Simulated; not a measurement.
The cost of calculations on C4H11Ge

C4H11Ge has 16 atoms, and is taken here as neutral and with spin multiplicity 2. A run at the CCSD(T)/def2-SVP level (143 basis functions) took 67 s, on 8 threads of an Arm Neoverse V1. Every run below took under five minutes.

Neighbour distances: Ge–C 1.97 Å, C–C 1.53 to 1.54 Å, Ge–H 1.55 Å, C–H 1.10 to 1.11 Å. Single points, run with an electronic-structure code. Settings: def2-SVP (143 functions); unrestricted. Hardware for each run: 8 threads of an Arm Neoverse V1.

Method   Energy (hartree)  Correlation energy (hartree)  Wall time  Notes
PBE      −2235.07690       –                             1.6 s
SVWN5    −2230.95247       –                             0.89 s
r²SCAN   −2235.52149       –                             3.6 s
HF       −2232.83328       –                             1.1 s
B3LYP    −2235.67988       –                             2.3 s
PBE0-D4  −2235.18370       –                             2.1 s
ωB97M-V  −2235.40204       –                             8.1 s
B2PLYP   −2235.05122       –                             2.9 s      13 frozen orbitals
MP2      −2233.63631       −0.80302                      1.4 s      13 frozen orbitals
RPA@PBE  −2234.11302       −1.32919                      3.9 s      13 frozen orbitals
CCSD(T)  −2233.72451       −0.89123                      67 s       13 frozen orbitals

No ratio to PBE is drawn for the higher levels, because of different settings or searches for a lower state. MP2 gives 90 % of the correlation energy of CCSD(T).

The CCSD(T) run was launched with:
    dft run input.yaml --threads 8 --pin off --max-ram 17400MiB --events-out events.jsonl --progress --plain --runs-dir runs

Times are wall-clock times, each measured once on a host shared with other jobs, which makes it rough. The program was a development build of December 2026, and later builds may differ in speed. Unless noted, its times include a search for a lower state from other starts. The results hold for the settings shown, and need not be converged.
